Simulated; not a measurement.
# Zn2O2 at 11 levels of theory: results, times and hardware

Zn2O2 has 4 atoms, and is taken here as neutral and with spin multiplicity 1. A run at the CCSD(T)/def2-TZVPP level (190 basis functions) took 54 s, on 2 threads of an Arm Neoverse V1, building on an earlier run. Every run below took under a minute.

Neighbour distances: Zn–Zn 2.44 Å, Zn–O 1.95 Å, O–O 1.37 Å. Single points, run with an electronic-structure code. Settings: no search from other starts. Each run used 2 threads of an Arm Neoverse V1.

| Method | Basis | Energy (hartree) | Correlation energy (hartree) | HOMO–LUMO gap (eV) | Dipole (D) | Wall time | Notes |
| --- | --- | --- | --- | --- | --- | --- | --- |
| BLYP-D4 | def2-TZVP (158 functions) | −3709.37303 | – | 0.40 | – | 2.8 s | started from an earlier run |
| PBE-D4 | def2-TZVP (158 functions) | −3708.52012 | – | 0.40 | – | 2.6 s | started from an earlier run |
| r²SCAN-D4 | def2-TZVP (158 functions) | −3709.08325 | – | 0.65 | 3.34 | 7.0 s | started from an earlier run; also forces |
| HF | STO-3G (46 functions) | −3662.23293 | – | 8.54 | – | 1.8 s |  |
| B3LYP-D4 | def2-TZVP (158 functions) | −3709.28599 | – | 2.07 | – | 4.5 s | started from an earlier run |
| HSE06-D4 | def2-TZVP (158 functions) | −3708.51122 | – | 1.72 | – | 4.2 s | started from an earlier run |
| PBE0-D4 | def2-TZVP (158 functions) | −3708.51972 | – | 2.47 | – | 4.4 s | started from an earlier run |
| B2PLYP | def2-TZVP (158 functions) | −3708.47889 | – | – | – | 7.0 s | 20 frozen orbitals; started from an earlier run |
| MP2 | def2-TZVP (158 functions) | −3706.53925 | −1.32454 | – | – | 4.0 s | 20 frozen orbitals; started from an earlier run |
| RPA@PBE | def2-TZVP (158 functions) | −3706.88520 | −1.78793 | – | – | 18 s | 20 frozen orbitals; started from an earlier run |
| CCSD(T) | def2-TZVPP (190 functions) | −3706.67056 | −1.45504 | – | – | 54 s | 20 frozen orbitals; started from an earlier run |

No ratio to PBE-D4/def2-TZVP is drawn for the higher levels, because of different settings or a start from an earlier run.

The CCSD(T)/def2-TZVPP run was launched with `dft run in.yaml --threads 2 --pin off --events-out ev --progress --plain --max-ram 4352MiB`.

Times are wall-clock times, each measured once on a shared host, where other jobs can slow it. The times of the program are those of a development build of December 2026. Results belong to these settings; their convergence is not shown here.
